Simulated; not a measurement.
# Au2Te at 10 levels of theory: results, times and hardware

Au2Te has 3 atoms, and is taken here as neutral and with spin multiplicity 1. A run at the CCSD(T)/def2-TZVPP level (162 basis functions) took 32 s, on 4 threads of an Arm Neoverse N1, building on an earlier run.

Neighbour distances: Au–Te 2.51 Å. Single points, run with an electronic-structure code. Settings: no search from other starts; core potential; started from an earlier run. Each one ran with 4 threads of an Arm Neoverse N1.

| Method | Basis | Energy (hartree) | Correlation energy (hartree) | HOMO–LUMO gap (eV) | Wall time | Notes |
| --- | --- | --- | --- | --- | --- | --- |
| PBE-D4 | def2-TZVP (130 functions) | −539.65504 | – | 1.28 | 2.2 s |  |
| r²SCAN-D4 | def2-TZVP (130 functions) | −539.78976 | – | 1.61 | 4.3 s |  |
| HF | def2-TZVP (130 functions) | −536.65406 | – | 7.38 | 2.3 s |  |
| BHLYP-D4 | def2-TZVP (130 functions) | −539.23983 | – | 4.42 | 3.7 s |  |
| PBE0-D4 | def2-TZVP (130 functions) | −539.57265 | – | 2.94 | 2.9 s |  |
| r²SCAN0-D4 | def2-TZVP (130 functions) | −539.63793 | – | 3.15 | 5.5 s |  |
| PBE-QIDH | def2-TZVP (130 functions) | −539.02466 | – | – | 6.0 s | 4 frozen orbitals |
| MP2 | def2-TZVP (130 functions) | −537.96700 | −1.31292 | – | 2.4 s | 4 frozen orbitals |
| RPA@PBE | def2-TZVP (130 functions) | −538.23966 | −1.64917 | – | 5.5 s | 4 frozen orbitals |
| CCSD(T) | def2-TZVPP (162 functions) | −538.28560 | −1.63042 | – | 32 s | 4 frozen orbitals |

No ratio to PBE-D4/def2-TZVP is drawn for the higher levels, because of different settings or a start from an earlier run.

The CCSD(T)/def2-TZVPP run was launched with `dft run in.yaml --threads 4 --pin off --events-out ev --progress --plain --max-ram 3916MiB`.

Each time is the wall time of a single run on a shared host, where other jobs can slow it. The program was a development build of December 2026, and later builds may differ in speed. The results hold for the settings shown, and need not be converged.
